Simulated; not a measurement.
# The cost of calculations on TiMoSi6

The system is a crystal of composition TiMoSi6. A run at the r²SCAN level (8 atoms, 10×10×8 k mesh) finished in 13 min, on 1 thread of an Intel Xeon at 2.7 GHz.

Cell: 8 atoms, space group Cm, edges of 8.865, 8.865 and 3.932 Å, angles of 90.4°, 90.4° and 22.3°, 14.67 Å³ per atom. Single points with forces, stress, bands on a path, DOS, Bader charges and populations, computed with an electronic-structure code. Settings: a 10×10×8 k mesh; no spin polarisation. Hardware for each run: 1 thread of an Intel Xeon at 2.7 GHz.

| Method | Basis | Gap (eV) | Pressure (GPa) | Largest force (eV/Å) | Wall time | Notes |
| --- | --- | --- | --- | --- | --- | --- |
| PBE | PAW, 420 eV | none | 0.0 | 0.006 | 6.8 min |  |
| r²SCAN | PAW, 500 eV | none | −2.2 | 0.185 | 13 min | also fields on a grid |

No ratio is drawn from the two times, since the runs differ in settings.

The r²SCAN run was launched with `dft run input.yaml --threads 1 --pin off --max-ram 2560MiB --backend cpu --events-out ev --progress --plain --runs-dir out`.

Each time is the wall time of a single run on a host shared with other jobs, which makes it rough. The times of the program are those of a development build of December 2026. Results belong to these settings; their convergence is not shown here.
